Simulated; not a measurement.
# Timings for SnSbH2F3: HF and r²SCAN

SnSbH2F3 (SMILES [F][SbH2+][Sn-]([F])[F]) has 7 atoms, and is taken here as neutral and with spin multiplicity 1. A run at the r²SCAN-D4/def2-SVP level (104 basis functions) took 1.6 s, on 2 threads of an Intel Xeon Platinum 8488C (Sapphire Rapids).

Neighbour distances: Sn–Sb 3.28 Å, Sb–F 1.97 Å, Sn–F 2.07 to 2.08 Å, Sb–H 1.69 Å. Single points, run with an electronic-structure code. Each one ran with 2 threads of an Intel Xeon Platinum 8488C (Sapphire Rapids).
- r²SCAN-D4 (def2-SVP, 104 functions; no search from other starts; core potential): 1.6 s; energy −755.13948 hartree, HOMO–LUMO gap 3.57 eV
- HF (STO-3G, 71 functions): 0.97 s; energy −12509.85030 hartree

No ratio is drawn from the two times, since the runs differ in settings.

The r²SCAN-D4/def2-SVP run was launched with `dft run input.yaml --threads 2 --pin off --max-ram 4350MiB --events-out events.jsonl --progress --plain --runs-dir runs`.

Times are wall-clock times, each measured once on a shared host, where other jobs can slow it. The program was a development build of December 2026, and later builds may differ in speed. Unless noted, its times include a search for a lower state from other starts. Results belong to these settings; their convergence is not shown here.
